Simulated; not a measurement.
# C10H21AuS at 3 levels of theory: results, times and hardware

C10H21AuS has 33 atoms, and is taken here with a charge of −1 and with spin multiplicity 2. A run at the PBE0-D4/def2-SVP level (295 basis functions) finished in 17 s, on 4 threads of an Arm Neoverse V2.

Neighbour distances: Au–S 2.27 Å, C–S 1.83 Å, C–C 1.53 to 1.54 Å, C–H 1.11 Å. Single points, computed with an electronic-structure code. Settings: def2-SVP (295 functions); unrestricted; no search from other starts; core potential. Hardware for each run: 4 threads of an Arm Neoverse V2.
- PBE-D4 (started from an earlier run): 10 s; energy −926.63084 hartree
- PBE0-D4: 17 s; energy −926.69704 hartree
- r²SCANh-D4 (started from an earlier run): 25 s; energy −927.04555 hartree

No ratio to PBE-D4 is drawn for PBE0-D4 or r²SCANh-D4, because of different settings or a start from an earlier run. The highest filled level lies above zero in at least one run, where the extra charge is then held only by the finite basis.

The PBE0-D4 run was launched with `dft run in.yaml --threads 4 --pin off --events-out ev --progress --plain --max-ram 6963MiB`.

Times are wall-clock times, each measured once on a host shared with other jobs, which makes it rough. The program was a development build of December 2026, and later builds may differ in speed. The results hold for the settings shown, and need not be converged.
